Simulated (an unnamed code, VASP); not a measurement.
# How long does r²SCAN take for Rb2MgS2?

The system is a crystal of composition Rb2MgS2. A relaxation of cell and atoms at the r²SCAN+rVV10 level (5 atoms, 6×6×2 k mesh) needed 4.4 min in the unnamed code, on 2 threads of an Intel Xeon at 2.5 GHz (Skylake/Cascade Lake).

Starting cell: 5 atoms, space group P-3m1, edges of 4.175, 4.175 and 10.947 Å, angles of 90°, 90° and 120°, 33.04 Å³ per atom. Relaxation of cell and atoms, run with the unnamed code. Further output: fields on a grid. Settings: plane waves to 500 eV with PAW; a 6×6×2 k mesh; no spin polarisation. r²SCAN+rVV10 took 4.4 min on 2 threads of an Intel Xeon at 2.5 GHz (Skylake/Cascade Lake). Result: relaxed volume 27.89 Å³/atom, gap 1.50 eV.

The cell is the same as at the start above. Single point with forces and stress, run with VASP 6.6.1. Settings: plane waves to 600 eV with PAW (Mg, Rb_sv, S); a 6×6×4 k mesh; no spin polarisation; PBEsol. Result: no gap, pressure 0.0 GPa, largest force 0.032 eV/Å.

The r²SCAN+rVV10 run was launched with `dft run input.yaml --threads 2 --pin off --max-ram 2211MiB --backend cpu --events-out ev --progress --plain --runs-dir out`.

Times are wall-clock times, each measured once on a shared host, where other jobs can slow it. The times of the unnamed code are those of a development build of December 2026. Gaps are read on the k mesh, which can miss the band edges. The results hold for the settings shown, and need not be converged.
